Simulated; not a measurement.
# CaGa15N16H: results and run times by method

The system is a supercell of composition CaGa15N16H with a charge of −1 per cell. A run at the HSE06 level (33 atoms, 1×1×1 shifted k mesh) needed 39 s, on one NVIDIA H100 GPU and 2 threads of an AMD EPYC 7R13 (Zen 3), building on an earlier run. Every run below took under a minute.

Cell: 33 atoms, edges of 6.437, 6.437 and 10.487 Å, angles of 90°, 90° and 120°, 11.40 Å³ per atom. Single points with forces, run with an electronic-structure code. Settings: a 1×1×1 shifted k mesh; spin-polarised; total moment held. Each run used one NVIDIA H100 GPU and 2 threads of an AMD EPYC 7R13 (Zen 3).

| Method | Basis | Gap (eV) | Largest force (eV/Å) | Net moment (μB) | Wall time | Notes |
| --- | --- | --- | --- | --- | --- | --- |
| PBE | PAW (an earlier set), 550 eV | 0.52 | 0.015 | 1.00 | 3.1 s |  |
| r²SCAN | PAW (an earlier set), 500 eV | 0.85 | 0.390 | 1.00 | 3.0 s |  |
| HSE06 | PAW (an earlier set), 420 eV | 1.46 | 0.356 | 1.00 | 39 s | started from an earlier run; also populations, field gradients and analysis of states |

No ratio to PBE is drawn for r²SCAN or HSE06, since the runs differ in settings. At one k point in this cell, the results of HSE06 may be off.

Times are wall-clock times, each measured once on a shared host, where other jobs can slow it. Other jobs may have used the GPU too. The program was a development build of December 2026, and later builds may differ in speed. With spin, its times can include a search for a lower state. Gaps lie between the cell's highest filled and lowest empty level on the k mesh. The 1×1×1 mesh is coarse, and a denser one would cost more. Results belong to these settings; their convergence is not shown here.
